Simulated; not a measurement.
# C5H9NS2: results and run times by method

C5H9NS2 (SMILES CC(=S)CCC(=N)S) has 17 atoms, and is taken here as neutral and with spin multiplicity 1. A run at the CCSD(T)/def2-SVP level (165 basis functions) finished in 2.6 min, on 2 threads of an Arm Neoverse V1.

Neighbour distances include: C–S 1.63 to 1.79 Å, C–N 1.27 Å, C–C 1.50 to 1.53 Å, S–H 1.36 Å. Single points, computed with an electronic-structure code. Each run used 2 threads of an Arm Neoverse V1.
- MP2 (def2-TZVPP, 396 functions; 16 frozen orbitals): 41 s; energy −1045.56103 hartree, correlation energy −1.39078 hartree
- CCSD(T) (def2-SVP, 165 functions; 16 frozen orbitals): 2.6 min; energy −1044.85820 hartree, correlation energy −1.24178 hartree

No ratio is drawn from the two times, since the runs differ in settings.

Another geometry was used too. Neighbour distances include: C–S 1.62 to 1.79 Å, C–N 1.25 Å, C–C 1.48 to 1.54 Å, S–H 1.33 Å. Single point, computed with an electronic-structure code. Settings: def2-SVP (165 functions); no search from other starts. r²SCAN-D4 took 6.3 s on 2 threads of an Arm Neoverse V1. Result: energy −1046.42619 hartree, HOMO–LUMO gap 2.52 eV.

The CCSD(T)/def2-SVP run was launched with `dft run input.yaml --threads 2 --pin off --max-ram 5220MiB --events-out events.jsonl --progress --plain --runs-dir runs`.

Times are wall-clock times, each measured once on a host shared with other jobs, which makes it rough. The program was a development build of December 2026, and later builds may differ in speed. Unless noted, its times include a search for a lower state from other starts. Results belong to these settings; their convergence is not shown here.
